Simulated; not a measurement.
# How long does CCSD(T) take for Si4H10O2?

Si4H10O2 (SMILES [SiH3]O[SiH]([SiH3])O[SiH3]) has 16 atoms, and is taken here as neutral and with spin multiplicity 1. A run at the CCSD(T)/def2-SVP level (150 basis functions) needed 12 s, on 4 threads of an Intel Xeon Platinum 8488C (Sapphire Rapids).

Neighbour distances at the start: Si–Si 2.36 Å, Si–O 1.67 to 1.68 Å, Si–H 1.50 to 1.51 Å. Geometry optimisations, computed with an electronic-structure code. Each run used 4 threads of an Arm Neoverse V2.
- PBE (def2-TZVP, 270 functions): 99 s; energy −1313.90978 hartree, dipole 0.26 D
- HF (def2-SVP, 150 functions): 2.0 min; energy −1310.96326 hartree, dipole 0.71 D
- B3LYP (def2-TZVP, 270 functions): 3.2 min; energy −1314.79768 hartree, dipole 0.32 D

No ratio to PBE/def2-TZVP is drawn for B3LYP/def2-TZVP, because of possibly different numbers of steps.

Another geometry was used too. Neighbour distances: Si–Si 2.35 Å, Si–O 1.66 Å, Si–H 1.49 to 1.50 Å. Single points, computed with an electronic-structure code. Each run used 4 threads of an Intel Xeon Platinum 8488C (Sapphire Rapids).
- MP2 (def2-TZVPP, 370 functions; 22 frozen orbitals): 7.2 s; energy −1312.54601 hartree, correlation energy −0.96645 hartree
- CCSD(T) (def2-SVP, 150 functions; 22 frozen orbitals): 12 s; energy −1311.82167 hartree, correlation energy −0.86291 hartree

No ratio is drawn from the two times, since the runs differ in settings.

The CCSD(T)/def2-SVP run was launched with `dft run input.yaml --threads 4 --pin off --max-ram 7830MiB --events-out events.jsonl --progress --plain --runs-dir runs`.

Each time is the wall time of a single run on a host shared with other jobs, which makes it rough. The times of the program are those of a development build of December 2026. Unless noted, its times include a search for a lower state from other starts. Results belong to these settings; their convergence is not shown here.
